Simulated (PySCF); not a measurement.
Timings for C3H4F3O: B97-2 and PBE0

C3H4F3O (SMILES CC([O-])C(F)(F)F) has 11 atoms, and is taken here with a charge of −1 and with spin multiplicity 1. A TDDFT calculation at the PBE0/def2-SVPD level (184 basis functions) needed 17 s in PySCF, on 1 thread of an AMD EPYC 7R32. Every run below took under a minute.

Neighbour distances: C–F 1.35 to 1.38 Å, C–O 1.29 Å, C–C 1.57 to 1.59 Å, C–H 1.09 to 1.15 Å. TDDFT calculations with polarisability, computed with PySCF 2.14.0 (with in-house routines). Settings: density fitting.

Method  Basis                      Lowest singlet excitation (eV)  HOMO–LUMO gap (eV)  Wall time  Hardware                   Notes
B97-2   STO-3G (39 functions)      7.22                            8.45                5.8 s      1 thread, Arm Neoverse V1  6 singlets and 2 triplets; Tamm–Dancoff; also fields on a grid
PBE0    def2-SVPD (184 functions)  4.31                            5.22                17 s       1 thread, AMD EPYC 7R32    6 singlets and 2 triplets

No cost ratio is given, since the runs differ in hardware and settings.

Each time is the wall time of a single run on a shared host, where other jobs can slow it. Results belong to these settings; their convergence is not shown here.
